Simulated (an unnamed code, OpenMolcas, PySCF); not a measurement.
# What PBE and CCSD(T) cost for MgCl

MgCl (SMILES [Mg][Cl]) has 2 atoms, and is taken here as neutral and with spin multiplicity 2. A run at the CCSD(T)/def2-TZVPPD level (86 basis functions) needed 11 s in the unnamed code, on 1 thread of an Arm Neoverse V2.

Neighbour distances: Mg–Cl 2.21 Å. Single points, computed with the unnamed code. Settings: unrestricted. Each run used 1 thread of an Arm Neoverse V2.

| Method | Basis | Energy (hartree) | Correlation energy (hartree) | Wall time | Notes |
| --- | --- | --- | --- | --- | --- |
| PBE | def2-TZVPPD (86 functions) | −660.02546 | – | 3.9 s |  |
| revPBE | def2-TZVPPD (86 functions) | −660.20997 | – | 4.2 s |  |
| r²SCAN | def2-TZVPPD (86 functions) | −660.28336 | – | 9.0 s |  |
| HF | def2-TZVPPD (86 functions) | −659.18940 | – | 1.4 s |  |
| B3LYP | def2-TZVPPD (86 functions) | −660.37512 | – | 5.1 s |  |
| HSE06 | def2-TZVPPD (86 functions) | −660.06897 | – | 6.0 s |  |
| PBE0 | def2-TZVPPD (86 functions) | −660.08218 | – | 5.4 s |  |
| B2PLYP | def2-TZVPPD (86 functions) | −660.14518 | – | 6.0 s | 6 frozen orbitals |
| MP2 | def2-TZVPPD (86 functions) | −659.55840 | −0.36900 | 1.4 s | 6 frozen orbitals |
| RPA@PBE | def2-TZVPPD (86 functions) | −659.76627 | −0.59551 | 5.7 s | 6 frozen orbitals |
| CCSD(T) | def2-TZVPPD (86 functions) | −659.59104 | −0.40164 | 11 s | 6 frozen orbitals |
| CCSDT | STO-3G (18 functions) | −651.76775 | −0.02584 | 0.82 s | 6 frozen orbitals |
| CCSDT(Q) | STO-3G (18 functions) | −651.76774 | −0.02583 | 2.6 s | 6 frozen orbitals |
| CCSDTQ | STO-3G (18 functions) | −651.76774 | −0.02584 | 50 s | 6 frozen orbitals |
| full CI | STO-3G (18 functions) | −651.76774 | – | 0.58 s | 6 frozen orbitals |

No ratio to PBE/def2-TZVPPD is drawn for the higher levels, because of different settings or searches for a lower state. MP2/def2-TZVPPD gives 92 % of the correlation energy of CCSD(T)/def2-TZVPPD.

Neighbour distances at the start: Mg–Cl 2.21 Å. Geometry optimisations, run with the unnamed code. Settings: unrestricted.

| Method | Basis | Energy (hartree) | Correlation energy (hartree) | Dipole (D) | Wall time | Hardware | Notes |
| --- | --- | --- | --- | --- | --- | --- | --- |
| PBE-D4 | def2-TZVPP (74 functions) | −660.02595 | – | 3.27 | 2.9 s | 2 threads, Arm Neoverse V2 |  |
| r²SCAN-D4 | def2-TZVPP (74 functions) | −660.28299 | – | 3.39 | 7.4 s | 2 threads, Arm Neoverse V2 |  |
| B3LYP-D4 | def2-TZVPP (74 functions) | −660.37656 | – | 3.47 | 3.8 s | 2 threads, Arm Neoverse V2 |  |
| B2PLYP | def2-TZVPP (74 functions) | −660.14364 | – | – | 11 s | 2 threads, Arm Neoverse V2 | 6 frozen orbitals |
| MP2 | def2-TZVPP (74 functions) | −659.55549 | −0.36671 | – | 7.2 s | 1 thread, AMD EPYC 7R13 (Zen 3) | 6 frozen orbitals |
| CCSD(T) | cc-pV(T+d)Z | −659.49115 | −0.28569 | – | 3.6 min | 4 threads, Intel Xeon at 2.5 GHz (Skylake/Cascade Lake) | 6 frozen orbitals |

No ratio to PBE-D4/def2-TZVPP is drawn for the higher levels, because of different hardware or settings or possibly different numbers of steps.

Neighbour distances: Mg–Cl 2.21 Å. Single points, run with PySCF 2.14.0. Settings: STO-3G (18 functions); unrestricted. Each run used 1 thread of an Arm Neoverse V2.

| Method | Energy (hartree) | Correlation energy (hartree) | Dipole (D) | Notes |
| --- | --- | --- | --- | --- |
| PBE | −652.42993 | – | 5.75 |  |
| r²SCAN | −652.73777 | – | 6.02 |  |
| B3LYP | −652.77343 | – | 5.91 |  |
| B2PLYP | −652.49948 | – | – | 6 frozen orbitals |
| MP2 | −651.76449 | −0.02258 | – | 6 frozen orbitals |
| CISD | −651.76666 | −0.02476 | – | 6 frozen orbitals |
| CCSD(T) | −651.76773 | −0.02583 | – | 6 frozen orbitals |
| CCSDT | −651.76775 | −0.02584 | – | 6 frozen orbitals |

No ratio to PBE is drawn for the higher levels, because of a very short run.

The geometry is the same as just above. Single points, run with OpenMolcas 26.06. Settings: STO-3G (18 functions); unrestricted. Each one ran with 1 thread of an Arm Neoverse V1.

| Method | Energy (hartree) | Dipole (D) |
| --- | --- | --- |
| PBE | −652.42993 | 5.75 |
| r²SCAN | −652.73789 | 6.02 |
| HF | −651.74191 | 6.46 |
| PBE0 | −652.53802 | 6.01 |

No ratio to PBE is drawn for r²SCAN or PBE0, because of a very short run.

The CCSD(T)/def2-TZVPPD run was launched with `dft run run.yaml --threads 1 --pin off --max-ram 2610MiB --events-out events.jsonl --progress --plain --runs-dir runs`.

Each time is the wall time of a single run on a host shared with other jobs, which makes it rough. The times of the unnamed code are those of a development build of December 2026. Unless noted, its times include a search for a lower state from other starts. Results belong to these settings; their convergence is not shown here.
